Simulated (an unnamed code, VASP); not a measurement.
# What r²SCAN cost for La3ScSb4

The system is a crystal of composition La3ScSb4. A relaxation of cell and atoms at the r²SCAN+rVV10 level (8 atoms, 6×6×4 k mesh) took 2.8 min in the unnamed code, on 4 threads of an Arm Neoverse V2.

Starting cell: 8 atoms, space group C2/m, edges of 7.712, 7.712 and 7.658 Å, angles of 99°, 99° and 33.7°, 31.16 Å³ per atom. Relaxation of cell and atoms, computed with the unnamed code. Further output: fields on a grid. Settings: plane waves to 500 eV with PAW; a 6×6×4 k mesh; no spin polarisation. r²SCAN+rVV10 took 2.8 min on 4 threads of an Arm Neoverse V2. Result: relaxed volume 32.29 Å³/atom, no gap.

Starting cell: 8 atoms, space group C2/m, edges of 7.526, 7.526 and 7.559 Å, angles of 99.4°, 99.4° and 33.7°, 29.27 Å³ per atom. Relaxation of cell and atoms, computed with VASP 6.6.1. Settings: plane waves to 500 eV with PAW (La, Sb, Sc_sv); a 6×6×4 k mesh; no spin polarisation; PBEsol. Result: relaxed volume 31.16 Å³/atom, no gap.

The r²SCAN+rVV10 run was launched with `dft run input.yaml --threads 4 --pin off --max-ram 4608MiB --backend cpu --events-out ev --progress --plain --runs-dir out`.

Each time is the wall time of a single run on a host shared with other jobs, which makes it rough. The unnamed code was a development build of December 2026, and later builds may differ in speed. Results belong to these settings; their convergence is not shown here.
